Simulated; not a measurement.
# The cost of calculations on CH9GeNOSi2

CH9GeNOSi2 (SMILES O=C[SiH2]N[SiH2][GeH3]) has 15 atoms, and is taken here as neutral and with spin multiplicity 1. A run at the CCSD(T)/def2-SVP level (155 basis functions) took 1.7 min, on 2 threads of an Intel Xeon at 2.5 GHz (Skylake/Cascade Lake). Every run below took under five minutes.

Neighbour distances include: Ge–Si 2.40 Å, Si–N 1.73 to 1.76 Å, Si–C 1.93 Å, C–O 1.21 Å. Single points, run with an electronic-structure code. Each run used 2 threads of an Intel Xeon at 2.5 GHz (Skylake/Cascade Lake).

| Method | Basis | Energy (hartree) | Correlation energy (hartree) | Wall time | Notes |
| --- | --- | --- | --- | --- | --- |
| MP2 | def2-TZVPP (351 functions) | −2826.87987 | −1.10610 | 50 s | 22 frozen orbitals |
| CCSD(T) | def2-SVP (155 functions) | −2826.09852 | −1.00191 | 1.7 min | 22 frozen orbitals |

No cost ratio is given, since the runs differ in settings.

Another geometry was used too. Neighbour distances include: Ge–Si 2.32 Å, Si–N 1.73 to 1.74 Å, Si–C 1.92 Å, C–O 1.20 Å. Single point, computed with an electronic-structure code. Settings: def2-SVP (155 functions); no search from other starts. r²SCAN-D4 took 5.4 s on 2 threads of an Intel Xeon at 2.5 GHz (Skylake/Cascade Lake). Result: energy −2828.76277 hartree, HOMO–LUMO gap 3.26 eV.

The CCSD(T)/def2-SVP run was launched with `dft run input.yaml --threads 2 --pin off --max-ram 5220MiB --events-out events.jsonl --progress --plain --runs-dir runs`.

Each time is the wall time of a single run on a shared host, where other jobs can slow it. The times of the program are those of a development build of December 2026. Unless noted, its times include a search for a lower state from other starts. The results hold for the settings shown, and need not be converged.
